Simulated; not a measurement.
# How long does CCSD(T) take for BHS?

BHS has 3 atoms, and is taken here with a charge of +1 and with spin multiplicity 2. A run at the CCSD(T)/def2-QZVPP level (157 basis functions) finished in 15 s, on 4 threads of an Arm Neoverse V2.

Neighbour distances: B–S 1.71 Å, S–H 1.37 Å. Single points, computed with an electronic-structure code.

| Method | Basis | Energy (hartree) | Correlation energy (hartree) | Wall time | Hardware | Notes |
| --- | --- | --- | --- | --- | --- | --- |
| PBE | 6-31G (24 functions) | −422.93647 | – | 0.39 s | 1 thread, AMD EPYC 7R13 (Zen 3) | unrestricted |
| r²SCAN | 6-31G (24 functions) | −423.10479 | – | 0.99 s | 1 thread, AMD EPYC 7R13 (Zen 3) | unrestricted; also forces |
| HF | 6-31G (24 functions) | −422.33424 | – | 0.18 s | 1 thread, AMD EPYC 7R13 (Zen 3) | unrestricted |
| B3LYP | 6-31G (24 functions) | −423.16554 | – | 0.52 s | 1 thread, AMD EPYC 7R13 (Zen 3) | unrestricted |
| PBE0 | 6-31G (24 functions) | −422.96774 | – | 0.57 s | 1 thread, AMD EPYC 7R13 (Zen 3) | unrestricted; also forces |
| ωB97X-V | 6-31G (24 functions) | −423.06744 | – | 1.8 s | 1 thread, AMD EPYC 7R13 (Zen 3) | unrestricted |
| B2PLYP | 6-31G (24 functions) | −422.94681 | – | 0.58 s | 1 thread, AMD EPYC 7R13 (Zen 3) | 6 frozen orbitals; unrestricted |
| RPA@PBE | 6-31G (24 functions) | −422.49730 | −0.18048 | 0.63 s | 1 thread, AMD EPYC 7R13 (Zen 3) | 6 frozen orbitals; unrestricted |
| CCSD(T) | 6-31G (24 functions) | −422.44433 | −0.11009 | 1.3 s | 1 thread, AMD EPYC 7R13 (Zen 3) | 6 frozen orbitals; unrestricted; also forces |
| CCSD(T) | def2-QZVPP (157 functions) | −422.71758 | −0.27110 | 15 s | 4 threads, Arm Neoverse V2 | 6 frozen orbitals; unrestricted |
| CCSDT(Q) | 6-31G (24 functions) | −422.44566 | −0.11142 | 3.5 s | 1 thread, AMD EPYC 7R13 (Zen 3) | 6 frozen orbitals; unrestricted |
| CCSDTQ | 6-31G (24 functions) | −422.44553 | −0.11129 | 15 s | 1 × NVIDIA H100 + 2 threads, AMD EPYC 7R13 (Zen 3) | 6 frozen orbitals; unrestricted |
| full CI | 6-31G (24 functions) | −422.44546 | – | 6.5 s | 1 × NVIDIA H100 + 2 threads, AMD EPYC 7R13 (Zen 3) | 6 frozen orbitals; restricted open-shell |

No ratio to PBE/6-31G is drawn for the higher levels, because of different hardware or settings or searches for a lower state. CCSDTQ/6-31G lies 1.20 millihartree below CCSD(T)/6-31G.

The CCSD(T)/def2-QZVPP run was launched with `dft run in.yaml --threads 4 --pin off --events-out ev --progress --plain --max-ram 9574MiB`.

Each time is the wall time of a single run on a host shared with other jobs, which makes it rough. Other jobs may have used the GPU too. The program was a development build of December 2026, and later builds may differ in speed. Unless noted, its times include a search for a lower state from other starts. The results hold for the settings shown, and need not be converged.
